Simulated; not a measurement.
# Timings for VRe: PBE and r²SCAN

The system is a crystal of composition VRe. A relaxation of cell and atoms at the r²SCAN level (2 atoms, 6×6×6 k mesh) finished in 14 s, on 1 thread of a virtual AMD Turin (Zen 5). Every run below took under five minutes.

Starting cell: 2 atoms, space group P4/mmm, edges of 2.798, 2.798 and 3.667 Å, angles of 90°, 14.35 Å³ per atom. Relaxations of cell and atoms, run with an electronic-structure code. Settings: no spin polarisation.

| Method | Basis | k mesh | Relaxed volume (Å³/atom) | Gap (eV) | Wall time | Hardware |
| --- | --- | --- | --- | --- | --- | --- |
| PBE | PAW, 420 eV | 20×20×16 | 13.99 | none | 3.0 min | 1 thread, Arm Neoverse V2 |
| r²SCAN | PAW, 500 eV | 6×6×6 | 13.78 | none | 14 s | 1 thread, virtual AMD Turin (Zen 5) |

No ratio is drawn from the two times, since the runs differ in hardware and settings.

The r²SCAN run was launched with `dft run input.yaml --threads 1 --pin off --max-ram 3072MiB --backend cpu --events-out ev --progress --plain --runs-dir out`.

Each time is the wall time of a single run on a host shared with other jobs, which makes it rough. The program was a development build of December 2026, and later builds may differ in speed. The results hold for the settings shown, and need not be converged.
